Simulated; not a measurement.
# What PBE and CCSD(T) cost for C2H2NSi

C2H2NSi has 6 atoms, and is taken here as neutral and with spin multiplicity 2. A run at the CCSD(T)/def2-TZVPP level (163 basis functions) took 1.8 min, on 2 threads of an Arm Neoverse V1. Every run below took under five minutes.

Neighbour distances include: Si–C 1.77 to 2.01 Å, C–N 1.25 Å, C–C 1.36 Å, N–H 1.01 Å. Single points, computed with an electronic-structure code. Settings: def2-TZVPP (163 functions); unrestricted. Each run used 2 threads of an Arm Neoverse V1.
- PBE-D4: 3.0 s; energy −421.30190 hartree
- r²SCAN-D4: 8.5 s; energy −421.49887 hartree
- B3LYP-D4: 4.2 s; energy −421.62700 hartree
- PBE0-D4: 4.6 s; energy −421.32312 hartree
- ωB97M-V: 14 s; energy −421.53144 hartree
- CCSD(T) (8 frozen orbitals): 1.8 min; energy −420.86424 hartree, correlation energy −0.64828 hartree

No ratio to PBE-D4 is drawn for the higher levels, because of different settings or searches for a lower state.

The CCSD(T) run was launched with `dft run in.yaml --threads 2 --pin off --events-out ev --progress --plain --max-ram 4352MiB`.

Each time is the wall time of a single run on a shared host, where other jobs can slow it. The times of the program are those of a development build of December 2026. Unless noted, its times include a search for a lower state from other starts. The results hold for the settings shown, and need not be converged.
